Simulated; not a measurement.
# Ta5: results and run times by method

Ta5 has 5 atoms, and is taken here with a charge of +1 and with spin multiplicity 3, which need not be its ground state. A run at the MP2/def2-TZVP level (200 basis functions) took 11 s, on 4 threads of an AMD EPYC 9R45 (Zen 5), building on an earlier run. Every run below took under a minute.

Neighbour distances: Ta–Ta 2.59 to 4.13 Å. Single points, computed with an electronic-structure code. Settings: def2-TZVP (200 functions); unrestricted; no search from other starts; core potential; started from an earlier run. Hardware for each run: 4 threads of an AMD EPYC 9R45 (Zen 5).

| Method | Energy (hartree) | Correlation energy (hartree) | Wall time | Notes |
| --- | --- | --- | --- | --- |
| PBE-D4 | −284.94347 | – | 3.6 s |  |
| r²SCAN-D4 | −284.85757 | – | 21 s |  |
| PBE0-D4 | −284.64602 | – | 8.5 s |  |
| r²SCANh-D4 | −284.73391 | – | 25 s |  |
| PBE-QIDH | −284.13655 | – | 17 s | no frozen orbitals |
| MP2 | −283.18307 | −1.78205 | 11 s | no frozen orbitals |

No ratio to PBE-D4 is drawn for the higher levels, because of a start from an earlier run. ⟨S²⟩ of the unrestricted determinant reaches 5.85, against 2.00 for a pure spin state.

The MP2 run was launched with `dft run in.yaml --threads 4 --pin off --events-out ev --progress --plain --max-ram 4787MiB`.

Times are wall-clock times, each measured once on a host shared with other jobs, which makes it rough. The program was a development build of December 2026, and later builds may differ in speed. The results hold for the settings shown, and need not be converged.
